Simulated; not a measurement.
# How long does PBE0 take for C8H11N?

C8H11N (SMILES CCNc1ccccc1) has 20 atoms, and is taken here as neutral and with spin multiplicity 3, which need not be its ground state. A run at the PBE0/def2-SVPD level (268 basis functions) finished in 19 s, on 4 threads of an AMD EPYC 7R43 (Zen 3).

Neighbour distances: C–N 1.38 to 1.45 Å, C–C 1.39 to 1.52 Å, N–H 1.01 Å, C–H 1.09 to 1.11 Å. Single point, computed with an electronic-structure code. Settings: def2-SVPD (268 functions); unrestricted. PBE0 took 19 s on 4 threads of an AMD EPYC 7R43 (Zen 3). Result: energy −365.41180 hartree.

Another geometry was used too. Neighbour distances: C–N 1.38 to 1.45 Å, C–C 1.38 to 1.52 Å, N–H 1.01 Å, C–H 1.08 to 1.10 Å. Single point, run with an electronic-structure code. Settings: def2-SVP (181 functions); unrestricted; no search from other starts. r²SCAN-D4 took 5.1 s on 4 threads of an AMD EPYC 7R43 (Zen 3). Result: energy −365.60678 hartree.

The PBE0/def2-SVPD run was launched with `dft run input.yaml --threads 4 --pin off --max-ram 8700MiB --events-out events.jsonl --progress --plain --runs-dir runs`.

Times are wall-clock times, each measured once on a shared host, where other jobs can slow it. The program was a development build of December 2026, and later builds may differ in speed. Unless noted, its times include a search for a lower state from other starts. Results belong to these settings; their convergence is not shown here.
